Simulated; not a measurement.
# Timings for W31CuSe63: PBE, HSE06 and more

The system is a supercell of composition W31CuSe63. A run at the HSE06 level (95 atoms, 1×1×1 shifted k mesh) finished in 4.4 min, on one NVIDIA H100 GPU and 4 threads of an AMD EPYC 7R13 (Zen 3), building on an earlier run. Every run below took under five minutes.

Cell: 95 atoms, edges of 13.000, 13.000 and 12.826 Å, angles of 90°, 90° and 120°, 19.76 Å³ per atom. Single points with forces, computed with an electronic-structure code. Settings: spin-polarised; total moment held. Hardware for each run: one NVIDIA H100 GPU and 4 threads of an AMD EPYC 7R13 (Zen 3).

| Method | Basis | k mesh | Gap (eV) | Largest force (eV/Å) | Net moment (μB) | Wall time | Notes |
| --- | --- | --- | --- | --- | --- | --- | --- |
| PBE | PAW (an earlier set), 420 eV | 2×2×2 shifted | 0.25 | 0.105 | 1.00 | 73 s | started from an earlier run; also populations, field gradients and analysis of states |
| r²SCAN | PAW (an earlier set), 500 eV | 1×1×1 shifted | 0.45 | 0.481 | 1.00 | 14 s |  |
| HSE06 | PAW (an earlier set), 420 eV | 1×1×1 shifted | – | 0.697 | – | 4.4 min | started from an earlier run; also populations, field gradients and analysis of states |

No ratio to PBE is drawn for r²SCAN or HSE06, since the runs differ in settings. At one k point in this cell, the results of HSE06 may be off.

Times are wall-clock times, each measured once on a host shared with other jobs, which makes it rough. Other jobs may have used the GPU too. The program was a development build of December 2026, and later builds may differ in speed. With spin, its times can include a search for a lower state. Gaps lie between the cell's highest filled and lowest empty level on the k mesh. The results hold for the settings shown, and need not be converged.
